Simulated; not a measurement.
# How long does PBE0 take for FeCl3?

FeCl3 has 4 atoms, and is taken here with a charge of +1 and with spin multiplicity 1. A run at the PBE0-D4/def2-TZVP level (156 basis functions) needed 5.5 s, on 4 threads of an Intel Xeon Platinum 8559C (Emerald Rapids), building on an earlier run. Every run below took under ten seconds.

Neighbour distances: Fe–Cl 2.10 to 2.11 Å. Single points, computed with an electronic-structure code. Settings: def2-TZVP (156 functions); no search from other starts; started from an earlier run. Each one ran with 4 threads of an Intel Xeon Platinum 8559C (Emerald Rapids).

| Method | Energy (hartree) | HOMO–LUMO gap (eV) | Wall time |
| --- | --- | --- | --- |
| PBE-D4 | −2643.28597 | – | 2.3 s |
| r²SCAN-D4 | −2643.93770 | 0.30 | 6.5 s |
| PBE0-D4 | −2643.31896 | 2.93 | 5.5 s |

No ratio to PBE-D4 is drawn for r²SCAN-D4 or PBE0-D4, because of a start from an earlier run.

The PBE0-D4 run was launched with `dft run in.yaml --threads 4 --pin off --events-out ev --progress --plain --max-ram 3916MiB`.

Each time is the wall time of a single run on a shared host, where other jobs can slow it. The program was a development build of December 2026, and later builds may differ in speed. The results hold for the settings shown, and need not be converged.
